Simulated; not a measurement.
Timings for C5H4BrFO: HF and r²SCAN

C5H4BrFO (SMILES FC=C1OC=CC1Br) has 12 atoms, and is taken here as neutral and with spin multiplicity 1. A run at the r²SCAN-D4/def2-SVP level (150 basis functions) took 2.5 s, on 4 threads of an Arm Neoverse V1. Every run below took under ten seconds.

Neighbour distances include: C–Br 2.03 Å, C–F 1.34 Å, C–O 1.36 to 1.37 Å, C–C 1.33 to 1.50 Å. Single points, run with an electronic-structure code. Each one ran with 4 threads of an Arm Neoverse V1.

Method     Basis                     Energy (hartree)  Wall time  Notes
r²SCAN-D4  def2-SVP (150 functions)  −2941.31634       2.5 s      no search from other starts
HF         STO-3G (57 functions)     −2905.84018       0.30 s

No cost ratio is given, since the runs differ in settings.

The r²SCAN-D4/def2-SVP run was launched with:
    dft run input.yaml --threads 4 --pin off --max-ram 7830MiB --events-out events.jsonl --progress --plain --runs-dir runs

Times are wall-clock times, each measured once on a shared host, where other jobs can slow it. The times of the program are those of a development build of December 2026. Unless noted, its times include a search for a lower state from other starts. The results hold for the settings shown, and need not be converged.
